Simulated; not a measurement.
# Timings for Ga35N36H2: PBE, HSE06 and more

The system is a supercell of composition Ga35N36H2. A run at the HSE06 level (73 atoms, 1×1×1 shifted k mesh) needed 59 s, on one NVIDIA H100 GPU and 4 threads of an AMD EPYC 7R13 (Zen 3), building on an earlier run.

Cell: 73 atoms, edges of 9.656, 9.656 and 10.487 Å, angles of 90°, 90° and 120°, 11.60 Å³ per atom. Single points with forces, run with an electronic-structure code. Settings: spin-polarised; total moment held. Hardware for each run: one NVIDIA H100 GPU and 4 threads of an AMD EPYC 7R13 (Zen 3).

| Method | Basis | k mesh | Gap (eV) | Largest force (eV/Å) | Net moment (μB) | Wall time | Notes |
| --- | --- | --- | --- | --- | --- | --- | --- |
| PBE | PAW (an earlier set), 420 eV | 2×2×2 shifted | 0.33 | 0.115 | 1.00 | 19 s | started from an earlier run; also populations, field gradients and analysis of states |
| r²SCAN | PAW (an earlier set), 500 eV | 2×2×2 shifted | 0.44 | 0.430 | 1.00 | 6.9 s |  |
| HSE06 | PAW (an earlier set), 420 eV | 1×1×1 shifted | 1.02 | 0.542 | 1.00 | 59 s | started from an earlier run; also populations, field gradients and analysis of states |

No ratio to PBE is drawn for r²SCAN or HSE06, since the runs differ in settings. At one k point in this cell, the results of HSE06 may be off.

Each time is the wall time of a single run on a host shared with other jobs, which makes it rough. Other jobs may have used the GPU too. The program was a development build of December 2026, and later builds may differ in speed. With spin, its times can include a search for a lower state. Gaps lie between the cell's highest filled and lowest empty level on the k mesh. The 1×1×1 mesh is coarse, and a denser one would cost more. Results belong to these settings; their convergence is not shown here.
